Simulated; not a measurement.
# Timings for C9H24GeSi: PBE and PBE0

C9H24GeSi has 35 atoms, and is taken here with a charge of −1 and with spin multiplicity 2. A run at the PBE0-D4/def2-SVP level (296 basis functions) needed 2.4 min, on 4 threads of an Arm Neoverse V1. Every run below took under five minutes.

Neighbour distances include: Ge–Si 2.40 Å, Ge–C 1.99 Å, Si–C 1.90 Å, C–C 1.53 Å. Single points, run with an electronic-structure code. Settings: def2-SVP (296 functions); unrestricted; no search from other starts. Hardware for each run: 4 threads of an Arm Neoverse V1.
- PBE-D4 (started from an earlier run): 59 s; energy −2722.31214 hartree
- PBE0-D4: 2.4 min; energy −2722.47183 hartree

No ratio is drawn from the two times, since the runs differ in settings. The highest filled level lies above zero in at least one run, where the extra charge is then held only by the finite basis.

The PBE0-D4 run was launched with `dft run in.yaml --threads 4 --pin off --events-out ev --progress --plain --max-ram 6963MiB`.

Times are wall-clock times, each measured once on a shared host, where other jobs can slow it. The program was a development build of December 2026, and later builds may differ in speed. The results hold for the settings shown, and need not be converged.
